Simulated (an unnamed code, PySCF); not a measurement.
# C4H9O: results and run times by method

C4H9O (SMILES CC[C+](C)O) has 14 atoms, and is taken here with a charge of +1 and with spin multiplicity 1. A run at the CCSD(T)/def2-SVP level (115 basis functions) needed 34 s in the unnamed code, on 2 threads of an AMD EPYC (Zen 3).

Neighbour distances: C–O 1.27 Å, C–C 1.46 to 1.55 Å, O–H 0.98 Å, C–H 1.10 to 1.11 Å. Single points, run with the unnamed code. Each run used 2 threads of an AMD EPYC (Zen 3).

| Method | Basis | Energy (hartree) | Correlation energy (hartree) | HOMO–LUMO gap (eV) | Wall time | Notes |
| --- | --- | --- | --- | --- | --- | --- |
| PBE0 | def2-SVPD (175 functions) | −232.36620 | – | 7.44 | 12 s | also forces |
| MP2 | def2-TZVPP (281 functions) | −232.32321 | −0.89921 | – | 19 s | 5 frozen orbitals |
| CCSD(T) | def2-SVP (115 functions) | −231.97156 | −0.81377 | – | 34 s | 5 frozen orbitals |

No ratio to PBE0/def2-SVPD is drawn for MP2/def2-TZVPP or CCSD(T)/def2-SVP, since the runs differ in settings.

Another geometry was used too. Neighbour distances: C–O 1.27 Å, C–C 1.46 to 1.52 Å, O–H 0.98 Å, C–H 1.10 to 1.11 Å. Single points, run with PySCF 2.14.0 (with in-house routines). Settings: def2-TZVP (209 functions); density fitting. Each run used 1 thread of an Arm Neoverse V1.

| Method | Energy (hartree) | HOMO–LUMO gap (eV) |
| --- | --- | --- |
| OPBE | −232.78969 | 5.34 |
| TPSS-D3(BJ) | −232.93705 | 5.60 |
| HF | −231.42057 | 15.83 |
| PBE0-D3(BJ) | −232.62071 | 7.82 |

The CCSD(T)/def2-SVP run was launched with `dft run input.yaml --threads 2 --pin off --max-ram 4350MiB --events-out events.jsonl --progress --plain --runs-dir runs`.

Times are wall-clock times, each measured once on a host shared with other jobs, which makes it rough. The times of the unnamed code are those of a development build of December 2026. Unless noted, its times include a search for a lower state from other starts. The results hold for the settings shown, and need not be converged.
